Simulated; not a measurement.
# What r²SCAN and CCSD(T) cost for Si2H4OClF2

Si2H4OClF2 (SMILES F[SiH2][OH+][SiH](F)Cl) has 10 atoms, and is taken here with a charge of +1 and with spin multiplicity 1. A run at the CCSD(T)/def2-SVP level (116 basis functions) finished in 19 s, on 2 threads of an Arm Neoverse V1. Every run below took under a minute.

Neighbour distances include: Si–Cl 2.01 Å, Si–F 1.61 to 1.62 Å, Si–O 1.80 to 1.85 Å, Si–H 1.48 Å. Single points, computed with an electronic-structure code. Each one ran with 2 threads of an Arm Neoverse V1.
- MP2 (def2-TZVPP, 275 functions; 18 frozen orbitals): 10 s; energy −1314.74483 hartree, correlation energy −1.15436 hartree
- CCSD(T) (def2-SVP, 116 functions; 18 frozen orbitals): 19 s; energy −1313.79205 hartree, correlation energy −0.93510 hartree

No cost ratio is given, since the runs differ in settings.

Another geometry was used too. Neighbour distances include: Si–Cl 1.95 Å, Si–F 1.59 Å, Si–O 1.78 to 1.79 Å, Si–H 1.44 Å. Single point, run with an electronic-structure code. Settings: def2-SVP (116 functions); no search from other starts. r²SCAN-D4 took 3.3 s on 2 threads of an Arm Neoverse V1. Result: energy −1315.69196 hartree, HOMO–LUMO gap 8.15 eV.

The CCSD(T)/def2-SVP run was launched with `dft run input.yaml --threads 2 --pin off --max-ram 4350MiB --events-out events.jsonl --progress --plain --runs-dir runs`.

Times are wall-clock times, each measured once on a host shared with other jobs, which makes it rough. The times of the program are those of a development build of December 2026. Unless noted, its times include a search for a lower state from other starts. The results hold for the settings shown, and need not be converged.
